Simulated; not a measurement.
# The cost of calculations on C2H10OSi

C2H10OSi has 14 atoms, and is taken here as neutral and with spin multiplicity 1. A geometry optimisation at the B3LYP-D4/def2-SVP level (110 basis functions) took 42 s, on 2 threads of an Arm Neoverse V1.

Neighbour distances at the start include: Si–O 1.67 Å, Si–C 1.88 Å, C–O 1.40 Å, Si–H 1.48 to 1.50 Å. No bond of normal length joins C2H8OSi and H2, which come within 2.20 Å. Geometry optimisation, run with an electronic-structure code. Settings: def2-SVP (110 functions). B3LYP-D4 took 42 s on 2 threads of an Arm Neoverse V1. Result: energy −446.77539 hartree, dipole 1.43 D.

Neighbour distances at the start include: Si–O 1.74 Å, Si–C 1.88 Å, C–O 1.41 Å, Si–H 1.50 to 1.51 Å. No bond of normal length joins C2H8OSi and H2, which come within 2.27 Å. Geometry optimisation, computed with an electronic-structure code. Settings: def2-SVP (110 functions). PBE took 44 s on 2 threads of an Intel Xeon Platinum 8488C (Sapphire Rapids). Result: energy −446.37021 hartree, dipole 1.77 D.

The B3LYP-D4 run was launched with `dft run input.yaml --threads 2 --pin off --max-ram 3072MiB --backend cpu --events-out ev --progress --plain --runs-dir out`.

Each time is the wall time of a single run on a shared host, where other jobs can slow it. The times of the program are those of a development build of December 2026. Unless noted, its times include a search for a lower state from other starts. The results hold for the settings shown, and need not be converged.
